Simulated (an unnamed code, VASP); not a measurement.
# How long does G₀W₀@PBE take for BaCaSe2?

The system is a crystal of composition BaCaSe2. A run at the G₀W₀@PBE level (4 atoms, 4×4×4 k mesh) took 17 min in the unnamed code, on 2 threads of an Arm Neoverse N1.

Cell: 4 atoms, space group R-3m, edges of 7.734 Å, angles of 33.4°, 31.16 Å³ per atom. Single points, computed with the unnamed code. Settings: no spin polarisation. Hardware for each run: 2 threads of an Arm Neoverse N1.

| Method | Basis | k mesh | Gap (eV) | Pressure (GPa) | Largest force (eV/Å) | Wall time | Notes |
| --- | --- | --- | --- | --- | --- | --- | --- |
| PBE | PAW, 420 eV | 6×6×6 | 1.89 | 0.3 | 0.019 | 18 s | also forces, stress, bands on a path and fields on a grid |
| r²SCAN | PAW, 500 eV | 6×6×6 | 2.28 | 0.0 | 0.003 | 22 s | also forces, stress and bands on a path |
| HSE06 | PAW, 420 eV | 4×4×4 | 2.73 | −0.1 | 0.044 | 6.1 min | also forces, stress, bands on a path and fields on a grid |
| PBE0 | PAW, 420 eV | 4×4×4 | 3.40 | −0.1 | 0.044 | 5.8 min | also forces, stress and bands on a path |
| G₀W₀@PBE | PAW, 420 eV | 4×4×4 | 3.15 | – | – | 17 min | 372 empty bands; screening to 120 eV; contour deformation |

No ratio to PBE is drawn for the higher levels, since the runs differ in settings. The 3.15 eV of G₀W₀@PBE is a quasiparticle gap; its starting point has 1.88 eV.

The cell is the same as above. Single points, run with VASP 6.6.1. Settings: a 4×4×4 k mesh; no spin polarisation.

| Method | Basis | Gap (eV) | Pressure (GPa) | Largest force (eV/Å) | Hardware | Notes |
| --- | --- | --- | --- | --- | --- | --- |
| PBE | PAW (Ba_sv, Ca_sv, Se), 500 eV | 1.82 | 0.8 | 0.040 | 1 MPI rank, AMD EPYC (Zen 5) | also forces and stress |
| r²SCAN | PAW (Ba_sv, Ca_sv, Se), 550 eV | 2.22 | 0.4 | 0.053 | 1 MPI rank, Intel Xeon | also forces and stress |
| G₀W₀@r²SCAN | PAW (Ba_sv_GW, Ca_sv_GW, Se_GW), 500 eV | 3.10 | – | – | 1 MPI rank, AMD EPYC (Zen 5) | 87 bands; screening to 60 eV; PRECFOCK = Fast |

The 3.10 eV of G₀W₀@r²SCAN is a quasiparticle gap; its starting point has 2.28 eV.

Starting cell: 4 atoms, space group R-3m, edges of 7.744 Å, angles of 33.4°, 31.41 Å³ per atom. Relaxation of cell and atoms, run with the unnamed code. Settings: plane waves to 500 eV with PAW; a 6×6×6 k mesh; no spin polarisation. r²SCAN took 58 s on 2 threads of an Arm Neoverse N1. Result: relaxed volume 31.16 Å³/atom, gap 2.28 eV.

The G₀W₀@PBE run was launched with `dft run input.yaml --threads 2 --pin off --max-ram 2211MiB --backend cpu --events-out ev --progress --plain --runs-dir out`.

Times are wall-clock times, each measured once on a shared host, where other jobs can slow it. The unnamed code was a development build of December 2026, and later builds may differ in speed. Gaps are read on the k mesh, which can miss the band edges. The results hold for the settings shown, and need not be converged.
